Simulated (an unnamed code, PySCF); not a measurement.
# Timings for C4H11P: PBE, CCSD(T) and more

C4H11P (SMILES C=P(C)(C)C) has 16 atoms, and is taken here as neutral and with spin multiplicity 1. A run at the CCSD(T)/def2-TZVPP level (320 basis functions) needed 8.5 s in the unnamed code, on one NVIDIA H100 GPU and 2 threads of an AMD EPYC 7R13 (Zen 3).

Neighbour distances: C–P 1.66 to 1.84 Å, C–H 1.08 to 1.09 Å. Single points, computed with the unnamed code. Each one ran with one NVIDIA H100 GPU and 2 threads of an AMD EPYC 7R13 (Zen 3).

| Method | Basis | Energy (hartree) | Correlation energy (hartree) | HOMO–LUMO gap (eV) | Dipole (D) | Wall time | Notes |
| --- | --- | --- | --- | --- | --- | --- | --- |
| LDA | def2-TZVPP (320 functions) | −497.64647 | – | 3.74 | – | 2.8 s |  |
| BLYP-D4 | def2-TZVPP (320 functions) | −500.35677 | – | 3.60 | – | 1.7 s |  |
| B97M-V | def2-TZVPP (320 functions) | −500.36177 | – | 4.08 | – | 2.5 s |  |
| r²SCAN-D4 | def2-TZVPP (320 functions) | −500.31716 | – | 4.67 | 3.13 | 2.5 s | also forces |
| CAM-B3LYP-D4 | def2-TZVPP (320 functions) | −500.35895 | – | 7.62 | – | 3.8 s |  |
| HSE06-D4 | def2-TZVPP (320 functions) | −500.10321 | – | 4.83 | – | 4.1 s |  |
| PBE0-D4 | def2-TZVPP (320 functions) | −500.12164 | – | 5.59 | – | 2.3 s |  |
| B2PLYP | def2-TZVPP (320 functions) | −500.15449 | – | – | – | 4.2 s | 9 frozen orbitals |
| MP2 | def2-QZVPP (628 functions) | −499.60077 | −0.93468 | – | – | 5.5 s | 9 frozen orbitals |
| RPA@PBE | def2-TZVPP (320 functions) | −500.09288 | −1.49969 | – | – | 3.4 s | 9 frozen orbitals |
| CCSD(T) | def2-TZVPP (320 functions) | −499.62288 | −0.97524 | – | – | 8.5 s | 9 frozen orbitals |

No ratio to LDA/def2-TZVPP is drawn for the higher levels, because of different settings or a GPU on a shared host.

Another geometry was used too. Neighbour distances: C–P 1.67 to 1.86 Å, C–H 1.09 to 1.10 Å. NMR calculations, computed with PySCF 2.14.0 (with in-house routines). Settings: pcSseg-1 (147 functions); density fitting. Each one ran with 1 thread of an Arm Neoverse V1.

| Method | Mean C shielding (ppm) | Mean H shielding (ppm) | HOMO–LUMO gap (eV) |
| --- | --- | --- | --- |
| PBE | 165.8 | 30.25 | 3.80 |
| B3LYP | 165.6 | 30.49 | 5.14 |

The CCSD(T)/def2-TZVPP run was launched with `dft run in.yaml --threads 2 --pin off --events-out ev --progress --plain --max-ram 22528MiB --backend cuda --devices 0, --max-vram 18GiB`.

Times are wall-clock times, each measured once on a host shared with other jobs, which makes it rough. Other jobs may have used the GPU too. The times of the unnamed code are those of a development build of December 2026. Unless noted, its times include a search for a lower state from other starts. The results hold for the settings shown, and need not be converged.
